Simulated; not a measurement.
# Timings for GaAl2H: PBE, CCSDT(Q) and more

GaAl2H has 4 atoms, and is taken here with a charge of +1 and with spin multiplicity 2. A run at the CCSDT(Q)/cc-pVTZ level (125 basis functions) took 34 s, on one NVIDIA H100 GPU and 2 threads of an AMD EPYC 7R13 (Zen 3). Every run below took under a minute.

Neighbour distances: Ga–Al 2.70 Å, Ga–H 1.62 Å. Single points, run with an electronic-structure code. Settings: cc-pVTZ (125 functions); unrestricted.

| Method | Energy (hartree) | Correlation energy (hartree) | Wall time | Hardware | Notes |
| --- | --- | --- | --- | --- | --- |
| PBE | −2409.49649 | – | 10 s | 1 × NVIDIA H100 + 2 threads, AMD EPYC 7R13 (Zen 3) |  |
| r²SCAN | −2409.98184 | – | 8.5 s | 1 × NVIDIA H100 + 2 threads, AMD EPYC 7R13 (Zen 3) |  |
| HF | −2407.45583 | – | 21 s | 1 thread, AMD EPYC 7R13 (Zen 3) |  |
| B3LYP | −2410.15627 | – | 7.0 s | 1 × NVIDIA H100 + 2 threads, AMD EPYC 7R13 (Zen 3) |  |
| PBE0 | −2409.57685 | – | 11 s | 1 × NVIDIA H100 + 2 threads, AMD EPYC 7R13 (Zen 3) |  |
| ωB97M-V | −2409.92936 | – | 12 s | 1 × NVIDIA H100 + 2 threads, AMD EPYC 7R13 (Zen 3) |  |
| B2PLYP | −2409.41238 | – | 8.0 s | 1 × NVIDIA H100 + 2 threads, AMD EPYC 7R13 (Zen 3) | 24 frozen orbitals |
| RPA@PBE | −2407.75714 | −0.34406 | 11 s | 1 × NVIDIA H100 + 2 threads, AMD EPYC 7R13 (Zen 3) | 24 frozen orbitals |
| CCSD(T) | −2407.64498 | −0.18912 | 27 s | 1 × NVIDIA H100 + 2 threads, AMD EPYC 7R13 (Zen 3) | 24 frozen orbitals |
| CCSDT(Q) | −2407.64730 | −0.19143 | 34 s | 1 × NVIDIA H100 + 2 threads, AMD EPYC 7R13 (Zen 3) | 24 frozen orbitals |

No ratio to PBE is drawn for the higher levels, because of searches for a lower state. ⟨S²⟩ of the unrestricted determinant reaches 0.96, against 0.75 for a pure spin state. CCSDT(Q) lies 2.32 millihartree below CCSD(T). The T1 diagnostic reaches 0.048, so coupled cluster is less dependable here than usual.

The CCSDT(Q) run was launched with `dft run in.yaml --threads 2 --pin off --events-out ev --progress --plain --max-ram 24576MiB --backend cuda --devices 0, --max-vram 18GiB`.

Each time is the wall time of a single run on a host shared with other jobs, which makes it rough. Other jobs may have used the GPU too. The program was a development build of December 2026, and later builds may differ in speed. Unless noted, its times include a search for a lower state from other starts. The results hold for the settings shown, and need not be converged.
